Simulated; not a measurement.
# What PBE and B2PLYP cost for B5N5

B5N5 has 10 atoms, and is taken here with a charge of −1 and with spin multiplicity 2. A run at the B2PLYP/def2-TZVPD level (370 basis functions) took 31 s, on 4 threads of an Arm Neoverse V2, building on an earlier run. Every run below took under a minute.

Neighbour distances: B–N 1.33 Å. Single points, run with an electronic-structure code. Settings: def2-TZVPD (370 functions); unrestricted; no search from other starts. Each run used 4 threads of an Arm Neoverse V2.

| Method | Energy (hartree) | Wall time | Notes |
| --- | --- | --- | --- |
| PBE-D4 | −397.93494 | 13 s | started from an earlier run |
| PBE0-D4 | −397.94424 | 30 s |  |
| B2PLYP | −398.11300 | 31 s | 10 frozen orbitals; started from an earlier run |

No ratio to PBE-D4 is drawn for PBE0-D4 or B2PLYP, because of different settings or a start from an earlier run. The highest filled level lies above zero in at least one run, where the extra charge is then held only by the finite basis.

The B2PLYP run was launched with `dft run in.yaml --threads 4 --pin off --events-out ev --progress --plain --max-ram 4787MiB`.

Times are wall-clock times, each measured once on a host shared with other jobs, which makes it rough. The program was a development build of December 2026, and later builds may differ in speed. The results hold for the settings shown, and need not be converged.
